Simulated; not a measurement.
Timings for AlBN: PBE, CCSDT(Q) and more

AlBN has 3 atoms, and is taken here as neutral and with spin multiplicity 6, which need not be its ground state. A run at the CCSDT(Q)/cc-pVTZ level (94 basis functions) took 16 s, on one NVIDIA H100 GPU and 2 threads of an AMD EPYC 7R13 (Zen 3). Every run below took under a minute.

Neighbour distances: Al–N 1.76 Å, Al–B 2.08 Å. Single points, computed with an electronic-structure code. Settings: cc-pVTZ (94 functions); unrestricted.

Method    Energy (hartree)  Correlation energy (hartree)  Wall time  Hardware                                            Notes
BLYP      −321.72906        –                             2.2 s      1 × NVIDIA H100 + 2 threads, AMD EPYC 7R13 (Zen 3)
PBE       −321.50758        –                             3.4 s      1 × NVIDIA H100 + 2 threads, AMD EPYC 7R13 (Zen 3)
r²SCAN    −321.68700        –                             2.4 s      1 × NVIDIA H100 + 2 threads, AMD EPYC 7R13 (Zen 3)
HF        −320.86838        –                             4.5 s      1 thread, AMD EPYC 7R13 (Zen 3)
B3LYP     −321.76603        –                             3.0 s      1 × NVIDIA H100 + 2 threads, AMD EPYC 7R13 (Zen 3)
PBE0      −321.53884        –                             1.9 s      1 × NVIDIA H100 + 2 threads, AMD EPYC 7R13 (Zen 3)
ωB97M-V   −321.69985        –                             3.3 s      1 × NVIDIA H100 + 2 threads, AMD EPYC 7R13 (Zen 3)
B2PLYP    −321.56105        –                             2.2 s      1 × NVIDIA H100 + 2 threads, AMD EPYC 7R13 (Zen 3)  7 frozen orbitals
RPA@PBE   −321.30665        −0.46893                      3.2 s      1 × NVIDIA H100 + 2 threads, AMD EPYC 7R13 (Zen 3)  7 frozen orbitals
CCSD(T)   −321.14016        −0.27177                      4.7 s      1 × NVIDIA H100 + 2 threads, AMD EPYC 7R13 (Zen 3)  7 frozen orbitals
CCSDT(Q)  −321.14314        −0.27475                      16 s       1 × NVIDIA H100 + 2 threads, AMD EPYC 7R13 (Zen 3)  7 frozen orbitals

No ratio to PBE is drawn for the higher levels, because of searches for a lower state. CCSDT(Q) lies 2.98 millihartree below CCSD(T).

The CCSDT(Q) run was launched with:
    dft run in.yaml --threads 2 --pin off --events-out ev --progress --plain --max-ram 24576MiB --backend cuda --devices 0, --max-vram 18GiB

Each time is the wall time of a single run on a host shared with other jobs, which makes it rough. Other jobs may have used the GPU too. The program was a development build of December 2026, and later builds may differ in speed. Unless noted, its times include a search for a lower state from other starts. Results belong to these settings; their convergence is not shown here.
